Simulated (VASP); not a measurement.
# The cost of calculations on ScAl2As3

The system is a crystal of composition ScAl2As3. A run at the r²SCAN level (6 atoms, 8×8×8 k mesh) needed 35 min in VASP, with 1 MPI rank on an Intel Xeon.

Cell: 6 atoms, space group Imm2, edges of 7.211 Å, angles of 147°, 59.9° and 131.5°, 25.24 Å³ per atom. Single points with forces and stress, computed with VASP 6.6.1. Settings: an 8×8×8 k mesh; no spin polarisation. Each run used 1 MPI rank on an Intel Xeon.
- PBE (plane waves to 520 eV with PAW (Al, As, Sc_sv); also fields on a grid): 11 min; gap 1.36 eV, pressure 0.2 GPa, largest force 0.008 eV/Å
- r²SCAN (plane waves to 550 eV with PAW (Al, As, Sc_sv)): 35 min; gap 1.67 eV, pressure −1.4 GPa, largest force 0.087 eV/Å

No ratio is drawn from the two times, since the runs differ in settings. The time of r²SCAN includes a first step with PBE, which took 10 min.

Each step of the r²SCAN run was launched with `mpirun -np 1 vasp_std > vasp.out`.

Times are wall-clock times, each measured once on a host shared with other jobs, which makes it rough. Gaps are read on the k mesh, which can miss the band edges. The results hold for the settings shown, and need not be converged.
